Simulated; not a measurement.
# The cost of calculations on Ba7Nb4MoO20

The system is a periodic cell of composition Ba7Nb4MoO20. A relaxation of cell and atoms at the r²SCAN level (32 atoms, 6×6×2 k mesh) took 3.5 min, on 8 threads of an Intel Xeon Platinum 8488C (Sapphire Rapids).

Starting cell: 32 atoms, space group P3m1, edges of 5.926, 5.926 and 16.724 Å, angles of 90°, 90° and 120°, 15.89 Å³ per atom. Relaxations of cell and atoms, run with an electronic-structure code. Settings: a 6×6×2 k mesh; no spin polarisation. Each one ran with 8 threads of an Intel Xeon Platinum 8488C (Sapphire Rapids).
- PBE-D3(BJ) (plane waves to 420 eV with PAW): 3.9 min; relaxed volume 15.48 Å³/atom, gap 2.64 eV
- PBEsol (plane waves to 420 eV with PAW): 3.8 min; relaxed volume 15.15 Å³/atom, gap 2.71 eV
- r²SCAN (plane waves to 500 eV with PAW): 3.5 min; relaxed volume 15.53 Å³/atom, gap 2.96 eV

No ratio to PBE-D3(BJ) is drawn for r²SCAN, since the runs differ in settings.

The r²SCAN run was launched with `dft run input.yaml --threads 8 --pin off --max-ram 22528MiB --backend cpu --events-out ev --progress --plain --runs-dir out`.

Times are wall-clock times, each measured once on a shared host, where other jobs can slow it. The program was a development build of December 2026, and later builds may differ in speed. Gaps are read on the k mesh, which can miss the band edges. The results hold for the settings shown, and need not be converged.
